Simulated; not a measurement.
Timings for CH3Cl2GaSe: LDA, CCSD(T) and more

CH3Cl2GaSe (SMILES C[Se][Ga]([Cl])[Cl]) has 8 atoms, and is taken here as neutral and with spin multiplicity 1. A run at the CCSD(T)/def2-TZVPP level (253 basis functions) needed 7.5 min, on 4 threads of an Arm Neoverse V1. Every run below took under ten minutes.

Neighbour distances: Ga–Se 2.29 Å, Ga–Cl 2.13 to 2.14 Å, C–Se 1.96 Å, C–H 1.09 Å. Single points, computed with an electronic-structure code. Hardware for each run: 4 threads of an Arm Neoverse V1.

Method      Basis                       Energy (hartree)  Correlation energy (hartree)  HOMO–LUMO gap (eV)  Dipole (D)  Wall time  Notes
LDA         def2-TZVPP (253 functions)  −5277.12414       –                             3.75                –           2.0 s
BLYP-D4     def2-TZVPP (253 functions)  −5287.01333       –                             3.79                –           3.5 s
B97M-V      def2-TZVPP (253 functions)  −5285.87634       –                             4.48                –           17 s
r²SCAN-D4   def2-TZVPP (253 functions)  −5286.81974       –                             4.42                2.67        10 s       also forces
HSE06-D4    def2-TZVPP (253 functions)  −5286.02756       –                             5.15                –           8.5 s
PBE0-D4     def2-TZVPP (253 functions)  −5286.04286       –                             5.91                –           8.0 s
r²SCANh-D4  def2-TZVPP (253 functions)  −5286.80217       –                             5.14                –           13 s
PBE-QIDH    def2-TZVPP (253 functions)  −5285.21219       –                             –                   –           10 s       29 frozen orbitals
MP2         def2-QZVPP (465 functions)  −5283.66812       −1.63899                      –                   –           49 s       29 frozen orbitals
RPA@PBE     def2-TZVPP (253 functions)  −5283.47072       −1.63813                      –                   –           8.5 s      29 frozen orbitals
CCSD(T)     def2-TZVPP (253 functions)  −5283.03788       −1.12265                      –                   –           7.5 min    29 frozen orbitals

With matching settings and hardware, PBE-QIDH/def2-TZVPP took about 5.0 times as long as LDA/def2-TZVPP, RPA@PBE/def2-TZVPP about 4.2 times and CCSD(T)/def2-TZVPP about 220 times. No ratio to LDA/def2-TZVPP is drawn for r²SCAN-D4/def2-TZVPP or MP2/def2-QZVPP, since the runs differ in settings.

The CCSD(T)/def2-TZVPP run was launched with:
    dft run in.yaml --threads 4 --pin off --events-out ev --progress --plain --max-ram 11315MiB

Times are wall-clock times, each measured once on a host shared with other jobs, which makes it rough. The times of the program are those of a development build of December 2026. Unless noted, its times include a search for a lower state from other starts. Results belong to these settings; their convergence is not shown here.
